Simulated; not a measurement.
# Timings for InAlNH2F: r²SCAN and PBE0

InAlNH2F (SMILES [F][AlH][NH][In]) has 6 atoms, and is taken here as neutral and with spin multiplicity 3, which need not be its ground state. A run at the PBE0/def2-TZVPD level (194 basis functions) needed 27 s, on 2 threads of an Intel Xeon Platinum 8259CL (Cascade Lake). Every run below took under a minute.

Neighbour distances include: In–N 2.13 Å, Al–F 1.68 Å, Al–N 1.76 Å, Al–H 1.58 Å. Single point, computed with an electronic-structure code. Settings: def2-TZVPD (194 functions); unrestricted; core potential. PBE0 took 27 s on 2 threads of an Intel Xeon Platinum 8259CL (Cascade Lake). Result: energy −588.19135 hartree.

Another geometry was used too. Neighbour distances include: In–N 2.16 Å, Al–F 1.66 Å, Al–N 1.77 Å, Al–H 1.52 Å. Single point, computed with an electronic-structure code. Settings: def2-SVP (82 functions); unrestricted; no search from other starts; core potential. r²SCAN-D4 took 2.7 s on 2 threads of an Intel Xeon Platinum 8259CL (Cascade Lake). Result: energy −588.15026 hartree.

The PBE0/def2-TZVPD run was launched with `dft run input.yaml --threads 2 --pin off --max-ram 4350MiB --events-out events.jsonl --progress --plain --runs-dir runs`.

Each time is the wall time of a single run on a shared host, where other jobs can slow it. The times of the program are those of a development build of December 2026. Unless noted, its times include a search for a lower state from other starts. The results hold for the settings shown, and need not be converged.
